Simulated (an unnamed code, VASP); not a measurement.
# What r²SCAN cost for NbSb2

The system is a crystal of composition NbSb2. A relaxation of cell and atoms at the r²SCAN+rVV10 level (6 atoms, 4×4×6 k mesh) took 44 min in VASP, with 1 MPI rank on an Intel Xeon.

Starting cell: 6 atoms, space group P4_2/mnm, edges of 6.890, 6.890 and 3.454 Å, angles of 90°, 27.32 Å³ per atom. Relaxation of cell and atoms, computed with VASP 6.6.1. Settings: plane waves to 550 eV with PAW (Nb_sv, Sb); a 4×4×6 k mesh; no spin polarisation. r²SCAN+rVV10 took 44 min with 1 MPI rank on an Intel Xeon. Result: relaxed volume 27.95 Å³/atom, no gap.

The time of r²SCAN+rVV10 includes a first relaxation with PBE, which took 8.5 min.

Starting cell: 6 atoms, space group P4_2/mnm, edges of 5.910, 5.910 and 3.951 Å, angles of 90°, 23.00 Å³ per atom. Relaxation of cell and atoms, computed with the unnamed code. Settings: plane waves to 420 eV with PAW; a 4×4×6 k mesh; no spin polarisation; PBEsol. Result: relaxed volume 27.32 Å³/atom, no gap.

Each step of the r²SCAN+rVV10 run was launched with `mpirun -np 1 vasp_std > vasp.out`.

Each time is the wall time of a single run on a shared host, where other jobs can slow it. The results hold for the settings shown, and need not be converged.
